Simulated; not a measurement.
How long does HSE06 take for PdBi2?

The system is a crystal of composition PdBi2. A run at the HSE06 level (3 atoms, 6×6×6 k mesh) took 9.1 min, on 2 threads of an Intel Xeon Platinum 8488C (Sapphire Rapids).

Cell: 3 atoms, space group I4/mmm, edges of 6.913 Å, angles of 151.9°, 151.9° and 40.2°, 24.46 Å³ per atom. Single points with forces and stress, computed with an electronic-structure code. Settings: no spin polarisation.

Method   Basis        k mesh  Gap (eV)  Pressure (GPa)  Largest force (eV/Å)  Wall time  Hardware                                                Notes
PBE      PAW, 420 eV  8×8×8   none      3.2             0.028                 1.8 s      4 threads, Arm Neoverse V2
r²SCAN   PAW, 500 eV  8×8×8   none      1.4             0.217                 14 s       1 thread, Arm Neoverse V2
HF       PAW, 420 eV  6×6×6   none      5.8             0.329                 2.4 min    2 threads, Arm Neoverse V1
HSE06    PAW, 420 eV  6×6×6   none      −0.1            0.126                 9.1 min    2 threads, Intel Xeon Platinum 8488C (Sapphire Rapids)  also bands on a path
PBE0     PAW, 420 eV  6×6×6   none      −0.2            0.165                 65 s       2 threads, Intel Xeon 6975P-C (Granite Rapids)          also fields on a grid
PBEsol0  PAW, 420 eV  6×6×6   none      −3.1            0.001                 65 s       2 threads, Intel Xeon 6975P-C (Granite Rapids)          also fields on a grid

No ratio to PBE is drawn for the higher levels, since the runs differ in hardware and settings.

The starting cell is the same as above. Relaxations of cell and atoms, run with an electronic-structure code. Settings: an 11×11×11 k mesh; no spin polarisation.

Method      Basis        Relaxed volume (Å³/atom)  Gap (eV)  Wall time  Hardware                                                Notes
PBE-D3(BJ)  PAW, 420 eV  24.05                     none      33 s       2 threads, Intel Xeon Platinum 8488C (Sapphire Rapids)  also fields on a grid
r²SCAN      PAW, 500 eV  25.22                     none      45 s       2 threads, AMD EPYC 9R45 (Zen 5)

No ratio is drawn from the two times, since the runs differ in hardware and settings.

The HSE06 run was launched with:
    dft run input.yaml --threads 2 --pin off --max-ram 5632MiB --backend cpu --events-out ev --progress --plain --runs-dir out

Each time is the wall time of a single run on a host shared with other jobs, which makes it rough. The times of the program are those of a development build of December 2026. The results hold for the settings shown, and need not be converged.
